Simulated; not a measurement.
What r²SCAN and CCSD(T) cost for C4H7NSeSi

C4H7NSeSi (SMILES Nc1cc[se]c1[SiH3]) has 14 atoms, and is taken here as neutral and with spin multiplicity 1. A run at the CCSD(T)/def2-SVP level (155 basis functions) took 3.7 min, on 2 threads of an AMD EPYC (Zen 3). Every run below took under five minutes.

Neighbour distances include: C–Se 1.86 to 1.89 Å, Si–C 1.85 Å, C–N 1.39 Å, C–C 1.36 to 1.44 Å. Single points, run with an electronic-structure code. Hardware for each run: 2 threads of an AMD EPYC (Zen 3).

Method   Basis                       Energy (hartree)  Correlation energy (hartree)  Wall time  Notes
MP2      def2-TZVPP (343 functions)  −2900.08436       −1.24958                      76 s       19 frozen orbitals
CCSD(T)  def2-SVP (155 functions)    −2899.31869       −1.11987                      3.7 min    19 frozen orbitals

No cost ratio is given, since the runs differ in settings.

Another geometry was used too. Neighbour distances include: C–Se 1.85 to 1.88 Å, Si–C 1.87 Å, C–N 1.38 Å, C–C 1.35 to 1.43 Å. Single point, computed with an electronic-structure code. Settings: def2-SVP (155 functions); no search from other starts. r²SCAN-D4 took 11 s on 2 threads of an AMD EPYC (Zen 3). Result: energy −2901.72775 hartree, HOMO–LUMO gap 3.70 eV.

The CCSD(T)/def2-SVP run was launched with:
    dft run input.yaml --threads 2 --pin off --max-ram 5220MiB --events-out events.jsonl --progress --plain --runs-dir runs

Times are wall-clock times, each measured once on a shared host, where other jobs can slow it. The times of the program are those of a development build of December 2026. Unless noted, its times include a search for a lower state from other starts. Results belong to these settings; their convergence is not shown here.
